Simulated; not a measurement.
# Timings for GaH4O3F: PBE and B3LYP

GaH4O3F has 9 atoms, and is taken here as neutral and with spin multiplicity 1. A geometry optimisation at the B3LYP-D4/def2-SVP level (108 basis functions) took 69 s, on 2 threads of an Intel Xeon 6975P-C (Granite Rapids). Every run below took under five minutes.

Neighbour distances at the start: Ga–O 1.77 to 1.85 Å, F–H 0.91 Å, O–H 0.97 Å. No bond of normal length joins GaH3O3 and HF, which come within 2.26 Å. Geometry optimisation, run with an electronic-structure code. Settings: def2-SVP (108 functions). B3LYP-D4 took 69 s on 2 threads of an Intel Xeon 6975P-C (Granite Rapids). Result: energy −2252.45367 hartree, dipole 2.16 D.

Neighbour distances at the start: Ga–O 1.79 to 1.80 Å, F–H 0.94 Å, O–H 0.97 to 0.98 Å. No bond of normal length joins GaH3O3 and HF, which come within 2.20 Å. Geometry optimisation, computed with an electronic-structure code. Settings: def2-SVP (108 functions). PBE took 53 s on 2 threads of an Arm Neoverse V2. Result: energy −2251.76918 hartree, dipole 3.00 D.

The B3LYP-D4 run was launched with `dft run input.yaml --threads 2 --pin off --max-ram 3072MiB --backend cpu --events-out ev --progress --plain --runs-dir out`.

Each time is the wall time of a single run on a shared host, where other jobs can slow it. The program was a development build of December 2026, and later builds may differ in speed. Unless noted, its times include a search for a lower state from other starts. Results belong to these settings; their convergence is not shown here.
